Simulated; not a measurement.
# Timings for B2SiH2BrF: HF and r²SCAN

B2SiH2BrF (SMILES F[SiH-]B[B+]Br) has 7 atoms, and is taken here as neutral and with spin multiplicity 1. A run at the r²SCAN-D4/def2-SVP level (102 basis functions) finished in 1.8 s, on 2 threads of an Intel Xeon Platinum 8259CL (Cascade Lake). Every run below took under ten seconds.

Neighbour distances include: B–Br 1.83 Å, Si–F 1.63 Å, B–Si 1.86 Å, B–B 1.50 Å. Single points, run with an electronic-structure code. Hardware for each run: 2 threads of an Intel Xeon Platinum 8259CL (Cascade Lake).
- r²SCAN-D4 (def2-SVP, 102 functions; no search from other starts): 1.8 s; energy −3013.75930 hartree, HOMO–LUMO gap 2.60 eV
- HF (STO-3G, 44 functions): 0.30 s; energy −2978.12845 hartree

No ratio is drawn from the two times, since the runs differ in settings.

The r²SCAN-D4/def2-SVP run was launched with `dft run input.yaml --threads 2 --pin off --max-ram 4350MiB --events-out events.jsonl --progress --plain --runs-dir runs`.

Times are wall-clock times, each measured once on a shared host, where other jobs can slow it. The times of the program are those of a development build of December 2026. Unless noted, its times include a search for a lower state from other starts. The results hold for the settings shown, and need not be converged.
